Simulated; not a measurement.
# What PBE and CCSDT(Q) cost for AlBCl

AlBCl has 3 atoms, and is taken here as neutral and with spin multiplicity 4, which need not be its ground state. A run at the CCSDT(Q)/cc-pVDZ level (50 basis functions) took 1.7 min, on 1 thread of an AMD EPYC. Every run below took under five minutes.

Neighbour distances: B–Cl 1.70 Å, Al–B 1.93 Å. Single points, run with an electronic-structure code. Each one ran with 1 thread of an AMD EPYC.

| Method | Basis | Energy (hartree) | Correlation energy (hartree) | Dipole (D) | Wall time | Notes |
| --- | --- | --- | --- | --- | --- | --- |
| PBE | cc-pVDZ (50 functions) | −727.02694 | – | – | 4.0 s | unrestricted |
| r²SCAN | cc-pVDZ (50 functions) | −727.32150 | – | 1.47 | 9.0 s | unrestricted; also forces |
| HF | cc-pVDZ (50 functions) | −726.04018 | – | – | 4.1 s | unrestricted |
| B3LYP | cc-pVDZ (50 functions) | −727.41855 | – | – | 4.7 s | unrestricted |
| r²SCAN0 | cc-pVDZ (50 functions) | −727.31150 | – | – | 9.0 s | unrestricted |
| r²SCANh | cc-pVDZ (50 functions) | −727.31734 | – | – | 8.5 s | unrestricted |
| B2PLYP | cc-pVDZ (50 functions) | −727.08994 | – | – | 7.5 s | 11 frozen orbitals; unrestricted |
| MP2 | cc-pVDZ (50 functions) | −726.28599 | −0.24581 | – | 4.3 s | no frozen orbitals; unrestricted |
| RPA@PBE | cc-pVDZ (50 functions) | −726.43219 | −0.41433 | – | 7.5 s | 11 frozen orbitals; unrestricted |
| SC-NEVPT2(3,8) | 6-31G (35 functions) | −726.06599 | – | – | 27 s | frozen core; restricted open-shell; also forces |
| CCSD(T) | cc-pVDZ (50 functions) | −726.31019 | −0.27002 | – | 25 s | 11 frozen orbitals; unrestricted; also forces |
| CCSDT(Q) | cc-pVDZ (50 functions) | −726.31246 | −0.27229 | – | 1.7 min | 11 frozen orbitals; unrestricted |

No ratio to PBE/cc-pVDZ is drawn for the higher levels, because of different settings or searches for a lower state. CCSDT(Q)/cc-pVDZ lies 2.27 millihartree below CCSD(T)/cc-pVDZ. A busy host probably lengthened the runs of HF/cc-pVDZ, MP2/cc-pVDZ and CCSD(T)/cc-pVDZ.

The CCSDT(Q)/cc-pVDZ run was launched with `dft run in.yaml --threads 1 --pin off --events-out ev --progress --plain --max-ram 2393MiB`.

Times are wall-clock times, each measured once on a host shared with other jobs, which makes it rough. The times of the program are those of a development build of December 2026. Unless noted, its times include a search for a lower state from other starts. Results belong to these settings; their convergence is not shown here.
